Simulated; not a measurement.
# How long does HSE06 take for Li30Al2Cl32?

The system is a supercell of composition Li30Al2Cl32. A run at the HSE06 level (64 atoms, 1×1×1 shifted k mesh) took 2.4 min, on 8 threads of an Arm Neoverse V2. Every run below took under five minutes.

Cell: 64 atoms, edges of 10.133 Å, angles of 90°, 16.26 Å³ per atom. Single point with forces, populations, fields on a grid and analysis of states, run with an electronic-structure code. Settings: plane waves to 420 eV with PAW; a 1×1×1 shifted k mesh; no spin polarisation; symmetry off. HSE06 took 2.4 min on 8 threads of an Arm Neoverse V2. Result: gap 3.93 eV, largest force 0.041 eV/Å.

Starting cell: 64 atoms, edges of 10.133 Å, angles of 90°, 16.26 Å³ per atom. Its atoms' positions may differ from those above. Relaxation of the atoms, computed with an electronic-structure code. Further output: populations and fields on a grid. Settings: plane waves to 420 eV with PAW; a 1×1×1 shifted k mesh; no spin polarisation; symmetry off. PBEsol took 60 s on 8 threads of an Arm Neoverse N1. Result: gap 2.96 eV.

The HSE06 run was launched with `dft run in.yaml --threads 8 --pin off --max-ram 13300MiB --runs-dir r --events-out ev --progress --plain`.

Each time is the wall time of a single run on a host shared with other jobs, which makes it rough. The times of the program are those of a development build of December 2026. Gaps lie between the cell's highest filled and lowest empty level on the k mesh. Results belong to these settings; their convergence is not shown here.
